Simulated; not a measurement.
# C4H4F4 at 3 levels of theory: results, times and hardware

C4H4F4 (SMILES C=CC(F)C(F)(F)F) has 12 atoms, and is taken here as neutral and with spin multiplicity 1. A run at the CCSD(T)/def2-SVP level (132 basis functions) needed 32 s, on 4 threads of an Arm Neoverse V1. Every run below took under a minute.

Neighbour distances: C–F 1.34 to 1.37 Å, C–C 1.33 to 1.53 Å, C–H 1.09 to 1.11 Å. Single points, computed with an electronic-structure code. Each one ran with 4 threads of an Arm Neoverse V1.

| Method | Basis | Energy (hartree) | Correlation energy (hartree) | Wall time | Notes |
| --- | --- | --- | --- | --- | --- |
| MP2 | def2-TZVPP (304 functions) | −553.40684 | −1.62952 | 7.2 s | 8 frozen orbitals |
| CCSD(T) | def2-SVP (132 functions) | −552.43968 | −1.33449 | 32 s | 8 frozen orbitals |

No cost ratio is given, since the runs differ in settings.

Another geometry was used too. Neighbour distances: C–F 1.33 to 1.37 Å, C–C 1.32 to 1.54 Å, C–H 1.08 to 1.10 Å. Single point, computed with an electronic-structure code. Settings: def2-SVP (132 functions); no search from other starts. r²SCAN-D4 took 1.5 s on 4 threads of an Arm Neoverse V1. Result: energy −553.50285 hartree.

The CCSD(T)/def2-SVP run was launched with `dft run input.yaml --threads 4 --pin off --max-ram 7830MiB --events-out events.jsonl --progress --plain --runs-dir runs`.

Each time is the wall time of a single run on a host shared with other jobs, which makes it rough. The times of the program are those of a development build of December 2026. Unless noted, its times include a search for a lower state from other starts. Results belong to these settings; their convergence is not shown here.
